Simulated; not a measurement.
# What PBE and PBE0 cost for C6H18MoN3O

C6H18MoN3O has 29 atoms, and is taken here with a charge of −1 and with spin multiplicity 3, which need not be its ground state. A run at the PBE0-D4/def2-TZVP level (458 basis functions) took 7.5 s, on one NVIDIA H100 GPU and 2 threads of an AMD EPYC 7R13 (Zen 3). Every run below took under ten seconds.

Neighbour distances: Mo–O 1.71 Å, Mo–N 1.96 Å, C–N 1.45 Å, C–H 1.10 to 1.11 Å. Single points, run with an electronic-structure code. Settings: def2-TZVP (458 functions); unrestricted; no search from other starts; density fitting; core potential. Hardware for each run: one NVIDIA H100 GPU and 2 threads of an AMD EPYC 7R13 (Zen 3).

| Method | Energy (hartree) | Wall time | Notes |
| --- | --- | --- | --- |
| PBE-D4 | −546.86569 | 5.5 s | started from an earlier run |
| LC-ωPBE | −547.11661 | 5.5 s | started from an earlier run |
| PBE0-D4 | −546.84963 | 7.5 s |  |

No ratio to PBE-D4 is drawn for LC-ωPBE or PBE0-D4, because of different settings or a start from an earlier run. The highest filled level lies above zero in at least one run, where the extra charge is then held only by the finite basis.

The PBE0-D4 run was launched with `dft run in.yaml --threads 2 --pin off --events-out ev --progress --plain --max-ram 32768MiB --backend cuda --devices 0, --max-vram 18GiB`.

Each time is the wall time of a single run on a shared host, where other jobs can slow it. Other jobs may have used the GPU too. The program was a development build of December 2026, and later builds may differ in speed. The results hold for the settings shown, and need not be converged.
